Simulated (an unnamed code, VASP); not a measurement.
Zr2AgSe3 at 2 levels of theory: results, times and hardware

The system is a crystal of composition Zr2AgSe3. A run at the r²SCAN level (6 atoms, 8×8×4 k mesh) needed 72 s in the unnamed code, on 1 thread of an Arm Neoverse V2.

Starting cell: 6 atoms, space group P-4m2, edges of 3.850, 3.850 and 8.129 Å, angles of 90°, 20.08 Å³ per atom. Relaxation of cell and atoms, run with VASP 6.6.1. Settings: plane waves to 500 eV with PAW (Ag, Se, Zr_sv); an 8×8×4 k mesh; no spin polarisation; PBE. Result: relaxed volume 20.01 Å³/atom, no gap.

Another cell: 6 atoms, space group P-4m2, edges of 3.814, 3.814 and 8.244 Å, angles of 90°, 19.99 Å³ per atom. Single point with forces and stress, computed with the unnamed code. Settings: plane waves to 500 eV with PAW; an 8×8×4 k mesh; no spin polarisation. r²SCAN took 72 s on 1 thread of an Arm Neoverse V2. Result: no gap, pressure −0.8 GPa, largest force 0.058 eV/Å.

The r²SCAN run was launched with:
    dft run input.yaml --threads 1 --pin off --max-ram 2560MiB --backend cpu --events-out ev --progress --plain --runs-dir out

Each time is the wall time of a single run on a host shared with other jobs, which makes it rough. The unnamed code was a development build of December 2026, and later builds may differ in speed. The results hold for the settings shown, and need not be converged.
